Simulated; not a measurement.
# How long does MP2 take for C2H9BOSi?

C2H9BOSi has 14 atoms, and is taken here with a charge of −1 and with spin multiplicity 2. A run at the MP2/pcseg-2 level (280 basis functions) needed 21 s, on 4 threads of an Arm Neoverse V2.

Neighbour distances include: Si–O 1.68 Å, Si–C 1.83 Å, B–Si 1.98 Å, C–O 1.52 Å. No bond of normal length joins C2H8BOSi and H, which come within 1.44 Å. The geometry need not be a minimum. Single point, computed with an electronic-structure code. Settings: cc-pVTZ-DK (280 functions); restricted open-shell. B3LYP-D3(BJ)-ATM took 8.0 s on 4 threads of an Arm Neoverse V2. Result: energy −471.89641 hartree.

Another geometry was used too. Neighbour distances include: Si–O 1.69 Å, Si–C 1.82 Å, B–Si 1.89 Å, C–O 1.54 Å. The geometry need not be a minimum. Single point with forces, run with an electronic-structure code. Settings: pcseg-2 (280 functions); unrestricted. MP2 (9 frozen orbitals) took 21 s on 4 threads of an Arm Neoverse V2. Result: energy −470.27624 hartree, correlation energy −0.83511 hartree.

The MP2/pcseg-2 run was launched with `dft run in.yaml --threads 4 --pin off --events-out ev --progress --plain --max-ram 10444MiB`.

Each time is the wall time of a single run on a host shared with other jobs, which makes it rough. The program was a development build of December 2026, and later builds may differ in speed. Unless noted, its times include a search for a lower state from other starts. The results hold for the settings shown, and need not be converged.
